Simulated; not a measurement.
What PBE and B2PLYP cost for C2H3ClF2

C2H3ClF2 (SMILES Cl.FC=CF) has 8 atoms, and is taken here as neutral and with spin multiplicity 1. A geometry optimisation at the B2PLYP/def2-TZVPP level (208 basis functions) needed 89 s, on 4 threads of an Intel Xeon Platinum 8488C (Sapphire Rapids). Every run below took under five minutes.

Neighbour distances at the start: C–F 1.34 to 1.35 Å, C–C 1.34 Å, Cl–H 1.30 Å, C–H 1.10 Å. No bond of normal length joins HCl and C2H2F2, which come within 2.03 Å. Geometry optimisations, computed with an electronic-structure code.

Method     Basis                       Energy (hartree)  Dipole (D)  Wall time  Hardware                                                Notes
PBE-D4     def2-SVP (89 functions)     −737.02565        1.58        5.0 s      4 threads, Intel Xeon Platinum 8488C (Sapphire Rapids)
r²SCAN-D4  def2-TZVPP (208 functions)  −737.83523        1.84        17 s       4 threads, Intel Xeon Platinum 8488C (Sapphire Rapids)
HF         6-31G* (85 functions)       −735.78485        3.09        8.9 s      4 threads, Intel Xeon Platinum 8488C (Sapphire Rapids)
B3LYP-D4   def2-TZVPP (208 functions)  −738.02305        1.95        21 s       4 threads, Intel Xeon Platinum 8488C (Sapphire Rapids)
PBE0-D4    def2-TZVPP (208 functions)  −737.56128        1.82        15 s       4 threads, AMD EPYC 9R45 (Zen 5)
B2PLYP     def2-TZVPP (208 functions)  −737.69003        –           89 s       4 threads, Intel Xeon Platinum 8488C (Sapphire Rapids)  9 frozen orbitals

No ratio to PBE-D4/def2-SVP is drawn for the higher levels, since the runs differ in hardware or settings.

The B2PLYP/def2-TZVPP run was launched with:
    dft run input.yaml --threads 4 --pin off --max-ram 10240MiB --backend cpu --events-out ev --progress --plain --runs-dir out

Times are wall-clock times, each measured once on a shared host, where other jobs can slow it. The program was a development build of December 2026, and later builds may differ in speed. Unless noted, its times include a search for a lower state from other starts. The results hold for the settings shown, and need not be converged.
